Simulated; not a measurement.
# Timings for CH3GaOSi: r²SCAN, CCSD(T) and more

CH3GaOSi has 7 atoms, and is taken here as neutral and with spin multiplicity 1. A run at the CCSD(T)/def2-TZVP level (165 basis functions) needed 48 s, on 2 threads of an Arm Neoverse V1.

Neighbour distances include: Ga–C 2.18 Å, Si–O 1.51 Å, Si–C 1.87 Å, Si–H 1.47 Å. Single points, run with an electronic-structure code. Each run used 2 threads of an Arm Neoverse V1.

| Method | Basis | Energy (hartree) | Wall time | Notes |
| --- | --- | --- | --- | --- |
| r²SCAN-D4 | def2-SVP (93 functions) | −2328.94704 | 1.5 s | no search from other starts |
| HF | STO-3G (40 functions) | −2299.33141 | 1.1 s |  |

No ratio is drawn from the two times, since the runs differ in settings.

Another geometry was used too. Neighbour distances include: Ga–C 2.11 Å, Si–O 1.54 Å, Si–C 1.83 Å, Si–H 1.50 Å. Single point, computed with an electronic-structure code. Settings: def2-TZVP (165 functions). CCSD(T) (16 frozen orbitals) took 48 s on 2 threads of an Arm Neoverse V1. Result: energy −2327.48092 hartree, correlation energy −0.76568 hartree.

The CCSD(T)/def2-TZVP run was launched with `dft run input.yaml --threads 2 --pin off --max-ram 4350MiB --events-out events.jsonl --progress --plain --runs-dir runs`.

Times are wall-clock times, each measured once on a host shared with other jobs, which makes it rough. The times of the program are those of a development build of December 2026. Unless noted, its times include a search for a lower state from other starts. Results belong to these settings; their convergence is not shown here.
